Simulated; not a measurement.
# C10H28Si11: results and run times by method

C10H28Si11 has 49 atoms, and is taken here as neutral and with spin multiplicity 1. A run at the RPA@PBE/def2-SVP level (478 basis functions) needed 13 s, on one NVIDIA H100 GPU and 2 threads of an AMD EPYC 7R13 (Zen 3), building on an earlier run.

Neighbour distances: Si–C 1.89 to 1.92 Å, Si–H 1.51 Å, C–H 1.11 Å. Single points, run with an electronic-structure code. Settings: no search from other starts; started from an earlier run. Hardware for each run: one NVIDIA H100 GPU and 2 threads of an AMD EPYC 7R13 (Zen 3).

| Method | Basis | Energy (hartree) | Correlation energy (hartree) | HOMO–LUMO gap (eV) | Dipole (D) | Wall time | Notes |
| --- | --- | --- | --- | --- | --- | --- | --- |
| PBE-D4 | def2-TZVP (885 functions) | −3580.78125 | – | 5.28 | – | 9.5 s | density fitting |
| B97M-V | def2-TZVP (885 functions) | −3582.12170 | – | 5.81 | – | 17 s | density fitting |
| r²SCAN-D4 | def2-TZVP (885 functions) | −3582.41424 | – | 5.79 | 1.07 | 12 s | density fitting; also forces |
| HF | def2-TZVP (885 functions) | −3573.74831 | – | 13.04 | 1.01 | 8.0 s | density fitting; also forces |
| BHLYP-D4 | def2-TZVP (885 functions) | −3582.76769 | – | 9.23 | – | 8.1 s | density fitting |
| PBE0-D4 | def2-TZVP (885 functions) | −3581.17660 | – | 7.19 | – | 7.0 s | density fitting |
| MP2 | def2-SVP (478 functions) | −3574.67433 | −2.45927 | – | – | 11 s | 65 frozen orbitals |
| RPA@PBE | def2-SVP (478 functions) | −3576.20104 | −4.19220 | – | – | 13 s | 65 frozen orbitals |

No ratio to PBE-D4/def2-TZVP is drawn for the higher levels, because of different settings or a start from an earlier run.

The RPA@PBE/def2-SVP run was launched with `dft run in.yaml --threads 2 --pin off --events-out ev --progress --plain --max-ram 32768MiB --backend cuda --devices 0, --max-vram 18GiB`.

Times are wall-clock times, each measured once on a host shared with other jobs, which makes it rough. Other jobs may have used the GPU too. The program was a development build of December 2026, and later builds may differ in speed. The results hold for the settings shown, and need not be converged.
